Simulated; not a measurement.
# C6H11Cl: results and run times by method

C6H11Cl (SMILES ClC1CCCCC1) has 18 atoms, and is taken here as neutral and with spin multiplicity 3, which need not be its ground state. A run at the B3LYP-D4/def2-TZVP level (289 basis functions) finished in 70 s, on 4 threads of an Arm Neoverse V1. Every run below took under five minutes.

Neighbour distances: C–Cl 1.83 Å, C–C 1.52 to 1.53 Å, C–H 1.09 to 1.10 Å. Single point with forces, computed with an electronic-structure code. Settings: def2-TZVP (289 functions); unrestricted. B3LYP-D4 took 70 s on 4 threads of an Arm Neoverse V1. Result: energy −695.38474 hartree, dipole 1.25 D.

Another geometry was used too. Neighbour distances: C–Cl 1.80 Å, C–C 1.52 to 1.53 Å, C–H 1.09 Å. Single point, run with an electronic-structure code. Settings: def2-SVP (157 functions); unrestricted; no search from other starts. r²SCAN-D4 took 9.9 s on 4 threads of an Arm Neoverse V1. Result: energy −694.72970 hartree.

The B3LYP-D4/def2-TZVP run was launched with `dft run input.yaml --threads 4 --pin off --max-ram 11264MiB --backend cpu --events-out ev --progress --plain --runs-dir out`.

Each time is the wall time of a single run on a host shared with other jobs, which makes it rough. The program was a development build of December 2026, and later builds may differ in speed. Unless noted, its times include a search for a lower state from other starts. The results hold for the settings shown, and need not be converged.
